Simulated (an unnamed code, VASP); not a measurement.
The cost of calculations on RbBr

The system is a crystal of composition RbBr. A run at the G₀W₀@PBE level (2 atoms, 4×4×4 k mesh) finished in 6.6 min in the unnamed code, on 2 threads of an Arm Neoverse N1.

Cell: 2 atoms, space group Pm-3m, edges of 4.124 Å, angles of 90°, 35.08 Å³ per atom. Single points, run with the unnamed code. Settings: no spin polarisation.

Method       Basis                               k mesh  Gap (eV)  Pressure (GPa)  Correlation energy (eV/atom)  Wall time  Hardware                                            Notes
PBE          PAW, 420 eV                         4×4×4   4.09      0.8             –                             0.53 s     4 threads, Arm Neoverse N1                          also forces and stress
r²SCAN       PAW, 500 eV                         6×6×6   4.83      0.0             –                             4.1 s      2 threads, Arm Neoverse N1                          also forces, stress and bands on a path
HF           PAW, 420 eV                         4×4×4   11.97     2.7             –                             42 s       2 threads, Arm Neoverse N1                          also forces, stress and bands on a path
HSE06        PAW, 420 eV                         4×4×4   5.27      0.5             –                             8.7 s      4 threads, Arm Neoverse N1                          also forces and stress
PBE0         PAW, 420 eV                         4×4×4   5.97      0.4             –                             33 s       2 threads, Arm Neoverse N1                          also forces, stress, bands on a path and fields on a grid
RPA@PBE      norm-conserving potentials, 630 eV  4×4×4   –         –               −11.313                       1.9 min    1 × NVIDIA H100 + 2 threads, AMD EPYC 7R13 (Zen 3)  response to 247 eV, extrapolated
G₀W₀@LDA     PAW, 420 eV                         4×4×4   6.24      –               –                             39 s       2 threads, Arm Neoverse V1                          263 empty bands; screening to 140 eV; contour deformation
G₀W₀@PBE     PAW, 420 eV                         4×4×4   6.50      –               –                             6.6 min    2 threads, Arm Neoverse N1                          519 empty bands; screening to 220 eV; contour deformation
G₀W₀@r²SCAN  PAW, 500 eV                         4×4×4   6.85      –               –                             3.1 min    2 threads, Arm Neoverse V1                          484 empty bands; screening to 210 eV; contour deformation

No ratio to PBE is drawn for the higher levels, because of different hardware or settings or a very short run. From PBE to HSE06 the gap goes from 4.09 to 5.27 eV. The 6.24 eV of G₀W₀@LDA is a quasiparticle gap; its starting point has 3.68 eV.

Another cell: 2 atoms, space group Pm-3m, edges of 4.126 Å, angles of 90°, 35.12 Å³ per atom. Single points, run with VASP 6.6.1. Settings: no spin polarisation.

Method     Basis                          k mesh  Gap (eV)  Pressure (GPa)  Hardware                                               Notes
PBE        PAW (Br, Rb_sv), 520 eV        7×7×7   4.10      0.8             1 MPI rank, Intel Xeon Platinum 8259CL (Cascade Lake)  also fields on a grid
r²SCAN     PAW (Br, Rb_sv), 520 eV        7×7×7   4.85      0.0             1 MPI rank, Intel Xeon Platinum 8259CL (Cascade Lake)  also fields on a grid
PBE0       PAW (Br, Rb_sv), 400 eV        3×3×3   6.11      0.4             1 MPI rank, Intel Xeon Platinum 8259CL (Cascade Lake)
QSGW₀@PBE  PAW (Br_GW, Rb_sv_GW), 300 eV  4×4×4   6.90      –               4 MPI ranks, Intel Xeon 6975P-C (Granite Rapids)       244 bands; screening to 130 eV; 4 iterations; PRECFOCK = Fast
evGW₀@PBE  PAW (Br_GW, Rb_sv_GW), 300 eV  4×4×4   6.79      –               4 MPI ranks, Intel Xeon 6975P-C (Granite Rapids)       244 bands; screening to 130 eV; 4 iterations; low-scaling algorithm; PRECFOCK = Fast

The gap is 0.75 eV wider with r²SCAN than with PBE. The 6.90 eV of QSGW₀@PBE is a quasiparticle gap; its starting point has 4.07 eV.

Starting cell: 2 atoms, space group Pm-3m, edges of 4.124 Å, angles of 90°, 35.08 Å³ per atom. Relaxation of cell and atoms, run with VASP 6.6.1. Settings: plane waves to 600 eV with PAW (Br, Rb_sv); a 4×4×4 k mesh; no spin polarisation; HSE06 with 1 MPI rank on an Intel Xeon Platinum 8488C (Sapphire Rapids). Result: relaxed volume 36.17 Å³/atom, gap 5.16 eV.

Starting cell: 2 atoms, space group Pm-3m, edges of 4.126 Å, angles of 90°, 35.12 Å³ per atom. Relaxations of cell and atoms, computed with VASP 6.6.1. Settings: plane waves to 600 eV with PAW (Br, Rb_sv); no spin polarisation.

Method  k mesh  Relaxed volume (Å³/atom)  Gap (eV)  Hardware
PBE     7×7×7   37.14                     3.92      1 MPI rank, Intel Xeon Platinum 8259CL (Cascade Lake)
r²SCAN  6×6×6   35.22                     4.82      1 MPI rank, AMD EPYC 7R13 (Zen 3)

The G₀W₀@PBE run was launched with:
    dft run input.yaml --threads 2 --pin off --max-ram 2211MiB --backend cpu --events-out ev --progress --plain --runs-dir out

Each time is the wall time of a single run on a host shared with other jobs, which makes it rough. Other jobs may have used the GPU too. The times of the unnamed code are those of a development build of December 2026. Gaps are read on the k mesh, which can miss the band edges. The results hold for the settings shown, and need not be converged.
